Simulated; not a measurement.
# The cost of calculations on CFOSi

CFOSi has 4 atoms, and is taken here with a charge of +1 and with spin multiplicity 1. A run at the r²SCAN-D4/def2-SVP level (60 basis functions) took 11 s, on 1 thread of an AMD EPYC 7R43 (Zen 3). Every run below took under a minute.

Neighbour distances: Si–O 1.53 Å, Si–C 1.75 Å, O–F 1.39 Å. Single points, computed with an electronic-structure code. Hardware for each run: 1 thread of an AMD EPYC 7R43 (Zen 3).

| Method | Basis | Energy (hartree) | Wall time | Notes |
| --- | --- | --- | --- | --- |
| r²SCAN-D4 | def2-SVP (60 functions) | −501.52011 | 11 s | no search from other starts |
| HF | STO-3G (24 functions) | −494.27989 | 1.1 s |  |

No ratio is drawn from the two times, since the runs differ in settings.

The r²SCAN-D4/def2-SVP run was launched with `dft run input.yaml --threads 1 --pin off --max-ram 2610MiB --events-out events.jsonl --progress --plain --runs-dir runs`.

Times are wall-clock times, each measured once on a host shared with other jobs, which makes it rough. The times of the program are those of a development build of December 2026. Unless noted, its times include a search for a lower state from other starts. Results belong to these settings; their convergence is not shown here.
